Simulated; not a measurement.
# CsYb3Ta2W: results and run times by method

The system is a crystal of composition CsYb3Ta2W. A run at the r²SCAN level (7 atoms, 6×6×4 k mesh) took 79 s, on 1 thread of an Intel Xeon Gold 6455B (Sapphire Rapids). Every run below took under five minutes.

Cell: 7 atoms, space group P4/mmm, edges of 5.001, 5.001 and 11.142 Å, angles of 90°, 39.80 Å³ per atom. Single points with forces and stress, run with an electronic-structure code. Settings: no spin polarisation.
- PBE (plane waves to 420 eV with PAW; 4×4×2 mesh): 3.2 s on 4 threads of an Intel Xeon Gold 6455B (Sapphire Rapids); no gap, pressure 0.1 GPa, largest force 0.063 eV/Å
- r²SCAN (plane waves to 500 eV with PAW; 6×6×4 mesh): 79 s on 1 thread of an Intel Xeon Gold 6455B (Sapphire Rapids); no gap, pressure −1.1 GPa, largest force 0.097 eV/Å

No ratio is drawn from the two times, since the runs differ in hardware and settings.

The r²SCAN run was launched with `dft run input.yaml --threads 1 --pin off --max-ram 2560MiB --backend cpu --events-out ev --progress --plain --runs-dir out`.

Times are wall-clock times, each measured once on a host shared with other jobs, which makes it rough. The times of the program are those of a development build of December 2026. The results hold for the settings shown, and need not be converged.
